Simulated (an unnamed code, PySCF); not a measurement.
CH5NZn: results and run times by method

CH5NZn (SMILES [CH3][Zn][NH2]) has 8 atoms, and is taken here as neutral and with spin multiplicity 1. A run at the CCSD(T)/def2-TZVPP level (196 basis functions) needed 28 s in the unnamed code, on 4 threads of an Arm Neoverse V2.

Neighbour distances: Zn–N 1.82 Å, Zn–C 1.93 Å, N–H 1.01 Å, C–H 1.09 Å. Single points, computed with the unnamed code. Each run used 4 threads of an Arm Neoverse V2.

Method      Basis                       Energy (hartree)  Correlation energy (hartree)  HOMO–LUMO gap (eV)  Dipole (D)  Wall time  Notes
LDA         def2-TZVPP (196 functions)  −1871.57166       –                             4.62                –           0.65 s
revPBE-D4   def2-TZVPP (196 functions)  −1875.17350       –                             4.51                –           1.0 s
B97M-V      def2-TZVPP (196 functions)  −1874.94185       –                             4.83                –           4.4 s
r²SCAN-D4   def2-TZVPP (196 functions)  −1875.23917       –                             5.22                0.76        2.3 s      also forces
HSE06-D4    def2-TZVPP (196 functions)  −1874.93901       –                             5.85                –           1.4 s
PBE0-D4     def2-TZVPP (196 functions)  −1874.94653       –                             6.61                –           1.3 s
r²SCANh-D4  def2-TZVPP (196 functions)  −1875.21809       –                             5.97                –           2.2 s
B2PLYP      def2-TZVPP (196 functions)  −1874.94633       –                             –                   –           2.2 s      11 frozen orbitals
MP2         def2-QZVPP (364 functions)  −1874.09741       −0.98569                      –                   –           6.5 s      11 frozen orbitals
RPA@PBE     def2-TZVPP (196 functions)  −1874.32067       −1.31271                      –                   –           2.1 s      11 frozen orbitals
CCSD(T)     def2-TZVPP (196 functions)  −1873.98976       −0.92501                      –                   –           28 s       11 frozen orbitals

With matching settings and hardware, B2PLYP/def2-TZVPP took about 2.2 times as long as revPBE-D4/def2-TZVPP, RPA@PBE/def2-TZVPP about 2.1 times and CCSD(T)/def2-TZVPP about 28 times. No ratio to revPBE-D4/def2-TZVPP is drawn for r²SCAN-D4/def2-TZVPP or MP2/def2-QZVPP, since the runs differ in settings.

Neighbour distances: Zn–N 1.82 Å, Zn–C 1.93 Å, N–H 1.01 Å, C–H 1.09 Å. Single points, computed with PySCF 2.14.0. Settings: def2-TZVPP (196 functions); density fitting. Each one ran with 2 threads of an Intel Xeon Platinum 8259CL (Cascade Lake).

Method     Energy (hartree)  Correlation energy (hartree)  HOMO–LUMO gap (eV)  Dipole (D)  Notes
PBE-D4     −1874.92008       –                             4.54                0.76
r²SCAN-D4  −1875.23924       –                             5.23                0.78
PBE0-D4    −1874.94660       –                             6.62                0.83
PBE-QIDH   −1874.80254       –                             –                   –           7 frozen orbitals
MP2        −1874.31731       −1.25270                      –                   –           7 frozen orbitals
CCSD(T)    −1874.28717       −1.22256                      –                   –           7 frozen orbitals

MP2 gives 102 % of the correlation energy of CCSD(T).

The CCSD(T)/def2-TZVPP (unnamed code) run was launched with:
    dft run in.yaml --threads 4 --pin off --events-out ev --progress --plain --max-ram 10444MiB

Each time is the wall time of a single run on a host shared with other jobs, which makes it rough. The unnamed code was a development build of December 2026, and later builds may differ in speed. Unless noted, its times include a search for a lower state from other starts. The results hold for the settings shown, and need not be converged.
